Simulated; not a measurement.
What PBE and CCSD(T) cost for C2H5In

C2H5In has 8 atoms, and is taken here with a charge of +1 and with spin multiplicity 2. A run at the CCSD(T)/def2-TZVPP level (182 basis functions) took 2.4 min, on 4 threads of an Arm Neoverse V2.

Neighbour distances: In–C 2.13 Å, C–C 1.33 Å, In–H 1.72 to 1.73 Å, C–H 1.09 Å. Single points, computed with an electronic-structure code. Settings: unrestricted; core potential. Each one ran with 4 threads of an Arm Neoverse V2.

Method     Basis                       Energy (hartree)  Correlation energy (hartree)  Wall time  Notes
PBE-D4     def2-TZVPP (182 functions)  −268.86306        –                             4.9 s
r²SCAN-D4  def2-TZVPP (182 functions)  −268.99029        –                             12 s
B3LYP-D4   def2-TZVPP (182 functions)  −269.04837        –                             10 s
PBE0-D4    def2-TZVPP (182 functions)  −268.86669        –                             9.0 s
ωB97M-V    def2-TZVPP (182 functions)  −268.85883        –                             27 s
B2PLYP     def2-TZVPP (182 functions)  −268.67134        –                             15 s       6 frozen orbitals
MP2        def2-QZVPP (346 functions)  −268.27477        −0.76004                      35 s       6 frozen orbitals
CCSD(T)    def2-TZVPP (182 functions)  −268.11664        −0.60704                      2.4 min    6 frozen orbitals

No ratio to PBE-D4/def2-TZVPP is drawn for the higher levels, because of different settings or searches for a lower state.

The CCSD(T)/def2-TZVPP run was launched with:
    dft run in.yaml --threads 4 --pin off --events-out ev --progress --plain --max-ram 10444MiB

Each time is the wall time of a single run on a shared host, where other jobs can slow it. The times of the program are those of a development build of December 2026. Unless noted, its times include a search for a lower state from other starts. The results hold for the settings shown, and need not be converged.
